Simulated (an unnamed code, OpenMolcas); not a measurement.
# How long does CCSD(T) take for Si2NH6F?

Si2NH6F (SMILES F[SiH2]N[SiH3]) has 10 atoms, and is taken here as neutral and with spin multiplicity 3, which need not be its ground state. A run at the CCSD(T)/cc-pVDZ level (94 basis functions) needed 79 s in the unnamed code, on 1 thread of an Intel Xeon Platinum 8488C (Sapphire Rapids).

Neighbour distances: Si–F 1.60 Å, Si–N 1.71 to 1.73 Å, Si–H 1.48 to 1.49 Å, N–H 1.01 Å. Single points, run with the unnamed code. Settings: cc-pVDZ (94 functions); unrestricted. Each run used 1 thread of an Intel Xeon Platinum 8488C (Sapphire Rapids).

| Method | Energy (hartree) | Correlation energy (hartree) | Wall time | Notes |
| --- | --- | --- | --- | --- |
| PBE | −736.56673 | – | 13 s |  |
| revPBE | −736.86222 | – | 13 s |  |
| r²SCAN | −736.91338 | – | 25 s |  |
| HF | −735.10490 | – | 8.7 s |  |
| HSE06 | −736.60783 | – | 19 s |  |
| PBE0 | −736.62738 | – | 19 s |  |
| ωB97M-V | −736.92079 | – | 2.5 min |  |
| B2PLYP | −736.63803 | – | 20 s | 12 frozen orbitals |
| MP2 | −735.64118 | −0.53627 | 7.5 s | 12 frozen orbitals |
| RPA@PBE | −735.98978 | −0.95870 | 25 s | 12 frozen orbitals |
| CCSD(T) | −735.71307 | −0.60817 | 79 s | 12 frozen orbitals |

No ratio to PBE is drawn for the higher levels, because of different settings or searches for a lower state. MP2 gives 88 % of the correlation energy of CCSD(T).

The geometry is the same as above. Single points, run with OpenMolcas 26.06. Settings: cc-pVDZ (94 functions); unrestricted. Hardware for each run: 1 thread of an AMD EPYC 7R43 (Zen 3).

| Method | Energy (hartree) | Dipole (D) |
| --- | --- | --- |
| PBE | −736.56673 | 1.35 |
| r²SCAN | −736.91341 | 1.41 |
| HF | −735.10490 | 1.84 |
| B3LYP | −737.07776 | 1.40 |

The CCSD(T) run was launched with `dft run job.yaml --threads 1 --pin off --max-ram 3480MiB --events-out events.jsonl --progress --plain --runs-dir runs`.

Times are wall-clock times, each measured once on a shared host, where other jobs can slow it. The unnamed code was a development build of December 2026, and later builds may differ in speed. Unless noted, its times include a search for a lower state from other starts. Results belong to these settings; their convergence is not shown here.
